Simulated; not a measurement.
# C3H10OSn: results and run times by method

C3H10OSn (SMILES CC[O][SnH2][CH3]) has 15 atoms, and is taken here as neutral and with spin multiplicity 1. A run at the CCSD(T)/def2-TZVPP level (314 basis functions) took 18 s, on one NVIDIA H100 GPU and 2 threads of an AMD EPYC 7R13 (Zen 3).

Neighbour distances include: Sn–O 1.97 Å, Sn–C 2.12 Å, C–O 1.41 Å, C–C 1.51 Å. Single points, run with an electronic-structure code. Settings: core potential. Hardware for each run: one NVIDIA H100 GPU and 2 threads of an AMD EPYC 7R13 (Zen 3).

| Method | Basis | Energy (hartree) | Correlation energy (hartree) | HOMO–LUMO gap (eV) | Dipole (D) | Wall time | Notes |
| --- | --- | --- | --- | --- | --- | --- | --- |
| PBE-D4 | def2-TZVPP (314 functions) | −409.67910 | – | 4.97 | 1.24 | 16 s | also forces |
| r²SCAN-D4 | def2-TZVPP (314 functions) | −409.90040 | – | 5.66 | 1.28 | 20 s | also forces |
| PBE0-D4 | def2-TZVPP (314 functions) | −409.71292 | – | 7.26 | – | 16 s |  |
| ωB97M-V | def2-TZVPP (314 functions) | −409.77838 | – | 11.05 | 1.39 | 21 s | also forces |
| ωB97X-V | def2-TZVPP (314 functions) | −409.85731 | – | 11.49 | – | 22 s |  |
| B2PLYP | def2-TZVPP (314 functions) | −409.55405 | – | – | – | 15 s | 8 frozen orbitals |
| MP2 | def2-QZVPP (610 functions) | −409.09407 | −1.37251 | – | – | 12 s | 8 frozen orbitals |
| CCSD(T) | def2-TZVPP (314 functions) | −408.89902 | −1.18935 | – | – | 18 s | 8 frozen orbitals |

No ratio to PBE-D4/def2-TZVPP is drawn for the higher levels, because of different settings or a GPU on a shared host. A busy host probably lengthened these runs.

The CCSD(T)/def2-TZVPP run was launched with `dft run in.yaml --threads 2 --pin off --events-out ev --progress --plain --max-ram 32768MiB --backend cuda --devices 0, --max-vram 18GiB`.

Each time is the wall time of a single run on a shared host, where other jobs can slow it. Other jobs may have used the GPU too. The times of the program are those of a development build of December 2026. Unless noted, its times include a search for a lower state from other starts. Results belong to these settings; their convergence is not shown here.
